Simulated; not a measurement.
# Timings for CH4KNSi: r²SCAN, CCSD(T) and more

CH4KNSi has 8 atoms, and is taken here as neutral and with spin multiplicity 1. A run at the CCSD(T)/def2-TZVP level (156 basis functions) needed 11 s, on 2 threads of an AMD EPYC 9R45 (Zen 5). Every run below took under a minute.

Neighbour distances include: K–Si 3.16 Å, K–N 2.54 Å, K–C 2.77 Å, Si–N 1.64 Å. Single points, computed with an electronic-structure code. Each one ran with 2 threads of an AMD EPYC 9R45 (Zen 5).

| Method | Basis | Energy (hartree) | Wall time | Notes |
| --- | --- | --- | --- | --- |
| r²SCAN-D4 | def2-SVP (90 functions) | −984.30326 | 0.77 s | no search from other starts |
| HF | STO-3G (36 functions) | −972.06446 | 0.14 s |  |

No ratio is drawn from the two times, since the runs differ in settings.

Another geometry was used too. Neighbour distances include: K–Si 3.12 Å, K–N 2.56 Å, K–C 3.01 Å, Si–N 1.66 Å. Single point, run with an electronic-structure code. Settings: def2-TZVP (156 functions). CCSD(T) (12 frozen orbitals) took 11 s on 2 threads of an AMD EPYC 9R45 (Zen 5). Result: energy −983.49305 hartree, correlation energy −0.72626 hartree.

The CCSD(T)/def2-TZVP run was launched with `dft run input.yaml --threads 2 --pin off --max-ram 4350MiB --events-out events.jsonl --progress --plain --runs-dir runs`.

Times are wall-clock times, each measured once on a host shared with other jobs, which makes it rough. The program was a development build of December 2026, and later builds may differ in speed. Unless noted, its times include a search for a lower state from other starts. Results belong to these settings; their convergence is not shown here.
